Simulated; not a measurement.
# C3H6N2OSi at 3 levels of theory: results, times and hardware

C3H6N2OSi (SMILES Oc1cn[nH]c1[SiH3]) has 13 atoms, and is taken here as neutral and with spin multiplicity 1. A run at the CCSD(T)/def2-SVP level (132 basis functions) finished in 77 s, on 2 threads of an AMD EPYC (Zen 3).

Neighbour distances include: Si–C 1.87 Å, C–O 1.36 Å, N–N 1.33 Å, C–N 1.35 to 1.38 Å. Single points, computed with an electronic-structure code. Each one ran with 2 threads of an AMD EPYC (Zen 3).

| Method | Basis | Energy (hartree) | Correlation energy (hartree) | Wall time | Notes |
| --- | --- | --- | --- | --- | --- |
| MP2 | def2-TZVPP (312 functions) | −591.11799 | −1.24793 | 37 s | 11 frozen orbitals |
| CCSD(T) | def2-SVP (132 functions) | −590.51191 | −1.09036 | 77 s | 11 frozen orbitals |

No cost ratio is given, since the runs differ in settings.

Another geometry was used too. Neighbour distances include: Si–C 1.87 Å, C–O 1.36 Å, N–N 1.32 Å, C–N 1.32 to 1.36 Å. Single point, computed with an electronic-structure code. Settings: def2-SVP (132 functions); no search from other starts. r²SCAN-D4 took 6.6 s on 2 threads of an AMD EPYC (Zen 3). Result: energy −591.61268 hartree, HOMO–LUMO gap 4.83 eV.

The CCSD(T)/def2-SVP run was launched with `dft run input.yaml --threads 2 --pin off --max-ram 5220MiB --events-out events.jsonl --progress --plain --runs-dir runs`.

Times are wall-clock times, each measured once on a shared host, where other jobs can slow it. The times of the program are those of a development build of December 2026. Unless noted, its times include a search for a lower state from other starts. Results belong to these settings; their convergence is not shown here.
